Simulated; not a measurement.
# MgBeTe2: results and run times by method

The system is a crystal of composition MgBeTe2. A run at the G₀W₀@PBE level (4 atoms, 4×4×4 k mesh) needed 10 min, on 2 threads of an Arm Neoverse V1.

Cell: 4 atoms, space group R3m, edges of 7.555 Å, angles of 32.7°, 28.02 Å³ per atom. Single points, run with an electronic-structure code. Settings: no spin polarisation.

| Method | Basis | k mesh | Gap (eV) | Pressure (GPa) | Largest force (eV/Å) | Wall time | Hardware | Notes |
| --- | --- | --- | --- | --- | --- | --- | --- | --- |
| PBE | PAW, 420 eV | 8×8×8 | 2.15 | 0.5 | 0.101 | 18 s | 2 threads, Arm Neoverse V1 | also forces, stress, bands on a path and fields on a grid |
| r²SCAN | PAW, 500 eV | 8×8×8 | 2.54 | 0.0 | 0.001 | 31 s | 2 threads, Arm Neoverse V1 | also forces, stress and bands on a path |
| HSE06 | PAW, 420 eV | 4×4×4 | 2.86 | −0.3 | 0.079 | 52 s | 4 threads, Arm Neoverse N1 | also forces and stress |
| G₀W₀@PBE | PAW, 420 eV | 4×4×4 | 3.07 | – | – | 10 min | 2 threads, Arm Neoverse V1 | 334 empty bands; screening to 120 eV; contour deformation |

No ratio to PBE is drawn for r²SCAN, HSE06 or G₀W₀@PBE, since the runs differ in hardware or settings. The 3.07 eV of G₀W₀@PBE is a quasiparticle gap; its starting point has 2.15 eV.

Starting cell: 4 atoms, space group R3m, edges of 7.591 Å, angles of 32.7°, 28.31 Å³ per atom. Relaxation of cell and atoms, run with an electronic-structure code. Further output: fields on a grid. Settings: plane waves to 500 eV with PAW; a 6×6×6 k mesh; no spin polarisation. r²SCAN took 79 s on 2 threads of an Arm Neoverse V1. Result: relaxed volume 28.02 Å³/atom, gap 2.54 eV.

The G₀W₀@PBE run was launched with `dft run input.yaml --threads 2 --pin off --max-ram 2211MiB --backend cpu --events-out ev --progress --plain --runs-dir out`.

Times are wall-clock times, each measured once on a host shared with other jobs, which makes it rough. The program was a development build of December 2026, and later builds may differ in speed. Gaps are read on the k mesh, which can miss the band edges. The results hold for the settings shown, and need not be converged.
